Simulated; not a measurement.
CoGe127 at 2 levels of theory: results, times and hardware

The system is a supercell of composition CoGe127 with a charge of −1 per cell. A run at the HSE06 level (128 atoms, 1×1×1 shifted k mesh) took 4.5 min, on one NVIDIA GB200 GPU and 8 threads of an Arm Neoverse V2.

Cell: 128 atoms, edges of 16.053 Å, angles of 60°, 22.85 Å³ per atom. Single point with forces, populations and analysis of states, run with an electronic-structure code. Settings: plane waves to 420 eV with PAW; a 1×1×1 shifted k mesh; no spin polarisation; symmetry off. HSE06 took 4.5 min on one NVIDIA GB200 GPU and 8 threads of an Arm Neoverse V2. Result: largest force 0.571 eV/Å.

At one k point in this cell, the results of HSE06 may be off. The forces show that the atoms are well away from equilibrium.

Starting cell: 128 atoms, edges of 16.053 Å, angles of 60°, 22.85 Å³ per atom. Its atoms' positions may differ from those above. Relaxation of the atoms, run with an electronic-structure code. Further output: populations. Settings: plane waves to 420 eV with PAW; a 1×1×1 shifted k mesh; no spin polarisation; symmetry off. PBEsol took 14 s on one NVIDIA GB200 GPU and 8 threads of an Arm Neoverse V2. Result: gap 0.31 eV.

The HSE06 run was launched with:
    dft run in.yaml --threads 8 --pin off --max-ram 118750MiB --runs-dir r --events-out ev --progress --plain --backend cuda --devices 0, --max-vram 170GiB

Times are wall-clock times, each measured once on a shared host, where other jobs can slow it. Other jobs may have used the GPU too. The program was a development build of December 2026, and later builds may differ in speed. Gaps lie between the cell's highest filled and lowest empty level on the k mesh. Results belong to these settings; their convergence is not shown here.
